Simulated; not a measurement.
# What PBE and CCSD(T) cost for Cd2Se2

Cd2Se2 has 4 atoms, and is taken here with a charge of +1 and with spin multiplicity 2. A run at the CCSD(T)/def2-SVP level (126 basis functions) needed 2.7 min, on 4 threads of an Arm Neoverse V2, building on an earlier run. Every run below took under five minutes.

Neighbour distances: Cd–Cd 3.02 Å, Cd–Se 2.60 Å. Single points, computed with an electronic-structure code. Settings: unrestricted; no search from other starts; core potential; started from an earlier run. Each one ran with 4 threads of an Arm Neoverse V2.
- PBE-D4 (def2-TZVP, 176 functions; also forces): 4.5 s; energy −5137.74843 hartree
- r²SCAN-D4 (def2-TZVP, 176 functions): 12 s; energy −5138.54110 hartree
- PBE0-D4 (def2-TZVP, 176 functions): 12 s; energy −5137.86967 hartree
- r²SCANh-D4 (def2-TZVP, 176 functions): 16 s; energy −5138.50178 hartree
- ωB97X-V (def2-TZVP, 176 functions): 32 s; energy −5137.92486 hartree
- CCSD(T) (def2-SVP, 126 functions; 18 frozen orbitals): 2.7 min; energy −5133.76106 hartree, correlation energy −1.16911 hartree

No ratio to PBE-D4/def2-TZVP is drawn for the higher levels, since the runs differ in settings.

The CCSD(T)/def2-SVP run was launched with `dft run in.yaml --threads 4 --pin off --events-out ev --progress --plain --max-ram 4787MiB`.

Each time is the wall time of a single run on a shared host, where other jobs can slow it. The times of the program are those of a development build of December 2026. Results belong to these settings; their convergence is not shown here.
